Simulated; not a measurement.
C2H7GaS at 11 levels of theory: results, times and hardware

C2H7GaS (SMILES CC[S][GaH2]) has 11 atoms, and is taken here as neutral and with spin multiplicity 1. A run at the CCSD(T)/def2-TZVPP level (250 basis functions) needed 85 s, on 4 threads of an Intel Xeon Platinum 8488C (Sapphire Rapids). Every run below took under five minutes.

Neighbour distances include: Ga–S 2.19 Å, C–S 1.83 Å, C–C 1.51 Å, Ga–H 1.56 to 1.57 Å. Single points, computed with an electronic-structure code. Each run used 4 threads of an Intel Xeon Platinum 8488C (Sapphire Rapids).

Method     Basis                       Energy (hartree)  Correlation energy (hartree)  HOMO–LUMO gap (eV)  Dipole (D)  Wall time  Notes
BLYP-D4    def2-TZVPP (250 functions)  −2403.56462       –                             3.79                –           1.5 s
revPBE-D4  def2-TZVPP (250 functions)  −2403.32112       –                             3.93                –           1.6 s
B97M-V     def2-TZVPP (250 functions)  −2403.07047       –                             4.26                –           6.0 s
r²SCAN-D4  def2-TZVPP (250 functions)  −2403.44682       –                             4.34                1.58        3.2 s      also forces
BHLYP-D4   def2-TZVPP (250 functions)  −2403.46304       –                             7.47                –           2.4 s
HSE06-D4   def2-TZVPP (250 functions)  −2403.03431       –                             4.97                –           2.5 s
PBE0-D4    def2-TZVPP (250 functions)  −2403.04817       –                             5.74                –           2.5 s
PBE-QIDH   def2-TZVPP (250 functions)  −2402.60838       –                             –                   –           4.2 s      16 frozen orbitals
MP2        def2-QZVPP (483 functions)  −2401.75906       −1.04938                      –                   –           19 s       16 frozen orbitals
RPA@PBE    def2-TZVPP (250 functions)  −2401.86876       −1.27927                      –                   –           3.6 s      16 frozen orbitals
CCSD(T)    def2-TZVPP (250 functions)  −2401.49417       −0.83998                      –                   –           85 s       16 frozen orbitals

With matching settings and hardware, PBE-QIDH/def2-TZVPP took about 2.8 times as long as BLYP-D4/def2-TZVPP, RPA@PBE/def2-TZVPP about 2.4 times and CCSD(T)/def2-TZVPP about 56 times. No ratio to BLYP-D4/def2-TZVPP is drawn for r²SCAN-D4/def2-TZVPP or MP2/def2-QZVPP, since the runs differ in settings.

The CCSD(T)/def2-TZVPP run was launched with:
    dft run in.yaml --threads 4 --pin off --events-out ev --progress --plain --max-ram 10444MiB

Times are wall-clock times, each measured once on a shared host, where other jobs can slow it. The times of the program are those of a development build of December 2026. Unless noted, its times include a search for a lower state from other starts. The results hold for the settings shown, and need not be converged.
